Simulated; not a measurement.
# LiGeN3H: results and run times by method

LiGeN3H has 6 atoms, and is taken here with a charge of −1 and with spin multiplicity 1. A run at the r²SCAN-D4/def2-SVPD level (118 basis functions) needed 2.5 s, on 2 threads of an Arm Neoverse V1.

Neighbour distances: Ge–N 1.64 Å, N–N 1.14 Å, Li–N 1.94 to 2.03 Å, Li–H 1.48 Å. Single points, run with an electronic-structure code. Each one ran with 2 threads of an Arm Neoverse V1.
- r²SCAN-D4 (def2-SVPD, 118 functions; no search from other starts): 2.5 s; energy −2248.88595 hartree
- HF (STO-3G, 39 functions): 0.18 s; energy −2220.76725 hartree

No ratio is drawn from the two times, since the runs differ in settings.

The r²SCAN-D4/def2-SVPD run was launched with `dft run input.yaml --threads 2 --pin off --max-ram 4350MiB --events-out events.jsonl --progress --plain --runs-dir runs`.

Times are wall-clock times, each measured once on a shared host, where other jobs can slow it. The times of the program are those of a development build of December 2026. Unless noted, its times include a search for a lower state from other starts. Results belong to these settings; their convergence is not shown here.
